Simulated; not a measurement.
# What PBE and B2PLYP cost for C6H18GeSi

C6H18GeSi has 26 atoms, and is taken here with a charge of +1 and with spin multiplicity 2. A run at the B2PLYP/def2-TZVP level (379 basis functions) finished in 42 s, on 4 threads of an Arm Neoverse V2, building on an earlier run. Every run below took under five minutes.

Neighbour distances include: Ge–Si 2.41 Å, Ge–C 1.99 Å, C–C 1.53 Å, Si–H 1.51 Å. Single points, run with an electronic-structure code. Settings: def2-TZVP (379 functions); unrestricted; no search from other starts. Hardware for each run: 4 threads of an Arm Neoverse V2.

| Method | Energy (hartree) | Wall time | Notes |
| --- | --- | --- | --- |
| PBE-D4 | −2604.95703 | 20 s | started from an earlier run |
| PBE0-D4 | −2605.07915 | 2.5 min |  |
| B2PLYP | −2604.99489 | 42 s | 20 frozen orbitals; started from an earlier run |

No ratio to PBE-D4 is drawn for PBE0-D4 or B2PLYP, because of different settings or a start from an earlier run.

The B2PLYP run was launched with `dft run in.yaml --threads 4 --pin off --events-out ev --progress --plain --max-ram 6963MiB`.

Each time is the wall time of a single run on a host shared with other jobs, which makes it rough. The program was a development build of December 2026, and later builds may differ in speed. Results belong to these settings; their convergence is not shown here.
